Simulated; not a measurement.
# The cost of calculations on Ge54H

The system is a supercell of composition Ge54H. A run at the HSE06 level (55 atoms, 1×1×1 shifted k mesh) finished in 84 s, on one NVIDIA H100 GPU and 2 threads of an AMD EPYC 7R13 (Zen 3). Every run below took under five minutes.

Cell: 55 atoms, edges of 12.032 Å, angles of 60°, 22.40 Å³ per atom. Single points with forces, computed with an electronic-structure code. Settings: spin-polarised; total moment held. Hardware for each run: one NVIDIA H100 GPU and 2 threads of an AMD EPYC 7R13 (Zen 3).

| Method | Basis | k mesh | Gap (eV) | Largest force (eV/Å) | Net moment (μB) | Wall time |
| --- | --- | --- | --- | --- | --- | --- |
| PBE | PAW (an earlier set), 420 eV | 2×2×2 shifted | none | 0.288 | 1.00 | 8.3 s |
| r²SCAN | PAW (an earlier set), 500 eV | 1×1×1 shifted | 0.11 | 0.145 | 1.00 | 9.1 s |
| HSE06 | PAW (an earlier set), 420 eV | 1×1×1 shifted | – | 0.232 | – | 84 s |

No ratio to PBE is drawn for r²SCAN or HSE06, since the runs differ in settings. At one k point in this cell, the results of HSE06 may be off. A busy host probably lengthened the runs of PBE, r²SCAN and HSE06.

Each time is the wall time of a single run on a host shared with other jobs, which makes it rough. Other jobs may have used the GPU too. The program was a development build of December 2026, and later builds may differ in speed. With spin, its times can include a search for a lower state. Gaps lie between the cell's highest filled and lowest empty level on the k mesh. Results belong to these settings; their convergence is not shown here.
